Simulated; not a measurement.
# The cost of calculations on CH2F2OS

CH2F2OS (SMILES FCOSF) has 7 atoms, and is taken here as neutral and with spin multiplicity 1. A run at the r²SCAN-D4/def2-SVP level (84 basis functions) needed 4.5 s, on 1 thread of an AMD EPYC (Zen 3). Every run below took under ten seconds.

Neighbour distances include: S–F 1.66 Å, S–O 1.63 Å, C–F 1.36 Å, C–O 1.38 Å. Single points, computed with an electronic-structure code. Each run used 1 thread of an AMD EPYC (Zen 3).

| Method | Basis | Energy (hartree) | Wall time | Notes |
| --- | --- | --- | --- | --- |
| r²SCAN-D4 | def2-SVP (84 functions) | −711.80263 | 4.5 s | no search from other starts |
| HF | STO-3G (31 functions) | −701.59681 | 0.49 s |  |

No ratio is drawn from the two times, since the runs differ in settings.

The r²SCAN-D4/def2-SVP run was launched with `dft run input.yaml --threads 1 --pin off --max-ram 2610MiB --events-out events.jsonl --progress --plain --runs-dir runs`.

Each time is the wall time of a single run on a shared host, where other jobs can slow it. The program was a development build of December 2026, and later builds may differ in speed. Unless noted, its times include a search for a lower state from other starts. The results hold for the settings shown, and need not be converged.
